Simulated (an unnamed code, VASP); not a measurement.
# N at 4 levels of theory: results, times and hardware

The system is a periodic cell of composition N. A run at the HSE06 level (1 atom, 1×1×1 k mesh) took 7.8 s in the unnamed code, on 4 threads of an Intel Xeon 6975P-C (Granite Rapids).

Cell: 1 atom, edges of 14.000, 14.400 and 14.800 Å, angles of 90°. Single points, run with the unnamed code. Settings: a 1×1×1 k mesh; spin-polarised; symmetry off.

| Method | Basis | Gap (eV) | Net moment (μB) | Wall time | Hardware |
| --- | --- | --- | --- | --- | --- |
| PBE | PAW (another set), 420 eV | 4.17 | 3.00 | 9.8 s | 4 threads, Intel Xeon 6975P-C (Granite Rapids) |
| r²SCAN | PAW (another set), 500 eV | 5.73 | 3.00 | 5.9 min | 4 threads, Arm Neoverse V2 |
| HSE06 | PAW (another set), 420 eV | 7.05 | 3.00 | 7.8 s | 4 threads, Intel Xeon 6975P-C (Granite Rapids) |
| PBE0 | PAW (another set), 420 eV | 7.86 | 3.00 | 7.6 s | 4 threads, Intel Xeon 6975P-C (Granite Rapids) |

No ratio to PBE is drawn for r²SCAN, HSE06 or PBE0, because of different hardware or settings or searches for a lower state. From PBE to HSE06 the gap goes from 4.17 to 7.05 eV.

The cell is the same as above. Single points with populations, computed with VASP 6.6.1. Settings: plane waves to 520 eV with PAW (N); a 1×1×1 k mesh; spin-polarised; symmetry off.

| Method | Gap (eV) | Net moment (μB) | Hardware |
| --- | --- | --- | --- |
| PBE | 4.17 | 3.00 | 1 MPI rank, AMD EPYC 7R13 (Zen 3) |
| r²SCAN | 5.73 | 3.00 | 1 MPI rank, Intel Xeon Platinum 8375C (Ice Lake) |
| HSE06 | 7.05 | 3.00 | 1 MPI rank, AMD EPYC 7R13 (Zen 3) |

The gap is 2.88 eV wider with HSE06 than with PBE.

The HSE06 (unnamed code) run was launched with `dft run input.yaml --threads 4 --pin off --max-ram 10240MiB --backend cpu --events-out ev --progress --plain --runs-dir out`.

Each time is the wall time of a single run on a host shared with other jobs, which makes it rough. The unnamed code was a development build of December 2026, and later builds may differ in speed. With spin, its times can include a search for a lower state. Gaps lie between the cell's highest filled and lowest empty level on the k mesh. Results belong to these settings; their convergence is not shown here.
